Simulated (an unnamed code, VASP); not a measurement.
# Timings for SnCCl2: PBE, HSE06 and more

The system is a slab of composition SnCCl2. A run at the HSE06 level (4 atoms, 6×6×1 k mesh) took 3.7 min in the unnamed code, on 4 threads of an Arm Neoverse N1.

Cell: 4 atoms, edges of 3.661, 3.661 and 33.252 Å, angles of 90°, 90° and 120°. Single points with forces, stress and bands on a path, computed with the unnamed code. Settings: no spin polarisation. Each one ran with 4 threads of an Arm Neoverse N1.

| Method | Basis | k mesh | Gap (eV) | Largest force (eV/Å) | Wall time | Notes |
| --- | --- | --- | --- | --- | --- | --- |
| PBE | PAW, 420 eV | 12×12×1 | 1.02 | 0.299 | 15 s | also fields on a grid |
| r²SCAN | PAW, 500 eV | 12×12×1 | 1.26 | 0.005 | 24 s |  |
| HSE06 | PAW, 420 eV | 6×6×1 | 2.01 | 0.216 | 3.7 min |  |
| PBE0 | PAW, 420 eV | 6×6×1 | 2.70 | 0.227 | 3.8 min |  |

No ratio to PBE is drawn for r²SCAN, HSE06 or PBE0, since the runs differ in settings.

The cell is the same as above. Single points with forces and stress, computed with VASP 6.6.1. Settings: no spin polarisation.

| Method | Basis | k mesh | Gap (eV) | Largest force (eV/Å) |
| --- | --- | --- | --- | --- |
| PBE | PAW (C, Cl, Sn_d), 520 eV | 12×12×1 | 1.03 | 0.269 |
| r²SCAN | PAW (C, Cl, Sn_d), 580 eV | 12×12×1 | 1.27 | 0.066 |
| r²SCANh | PAW (C, Cl, Sn_d), 580 eV | 6×6×1 | 1.89 | 0.167 |

Another structure of this composition, at the start: 4 atoms, edges of 3.706, 3.706 and 33.252 Å, angles of 90°, 90° and 120°. Relaxations of the atoms and part of the cell, computed with the unnamed code. Settings: a 12×12×1 k mesh; no spin polarisation. Hardware for each run: 4 threads of an Arm Neoverse N1.

| Method | Basis | Gap (eV) | Wall time |
| --- | --- | --- | --- |
| PBEsol | PAW, 420 eV | 1.00 | 39 s |
| r²SCAN | PAW, 500 eV | 1.26 | 74 s |

No cost ratio is given, since the runs differ in settings.

The HSE06 run was launched with `dft run input.yaml --threads 4 --pin off --max-ram 5529MiB --backend cpu --events-out ev --progress --plain --runs-dir out`.

Times are wall-clock times, each measured once on a shared host, where other jobs can slow it. The times of the unnamed code are those of a development build of December 2026. Gaps lie between the cell's highest filled and lowest empty level on the k mesh. The results hold for the settings shown, and need not be converged.
